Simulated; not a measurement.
# The cost of calculations on C4H6Br2CuN2

C4H6Br2CuN2 has 15 atoms, and is taken here with a charge of +1 and with spin multiplicity 3, which need not be its ground state. A run at the PBE0-D4/def2-TZVP level (363 basis functions) took 29 s, on 4 threads of an Arm Neoverse V2, building on an earlier run. Every run below took under a minute.

Neighbour distances include: Br–Br 2.88 Å, Cu–Br 2.44 Å, Cu–N 1.96 Å, C–N 1.17 Å. Single points, computed with an electronic-structure code. Settings: def2-TZVP (363 functions); unrestricted; no search from other starts; started from an earlier run. Hardware for each run: 4 threads of an Arm Neoverse V2.
- PBE-D4: 12 s; energy −7052.95786 hartree
- PBE0-D4: 29 s; energy −7053.13209 hartree

No cost ratio is given, because of a start from an earlier run.

The PBE0-D4 run was launched with `dft run in.yaml --threads 4 --pin off --events-out ev --progress --plain --max-ram 6963MiB`.

Times are wall-clock times, each measured once on a host shared with other jobs, which makes it rough. The times of the program are those of a development build of December 2026. Results belong to these settings; their convergence is not shown here.
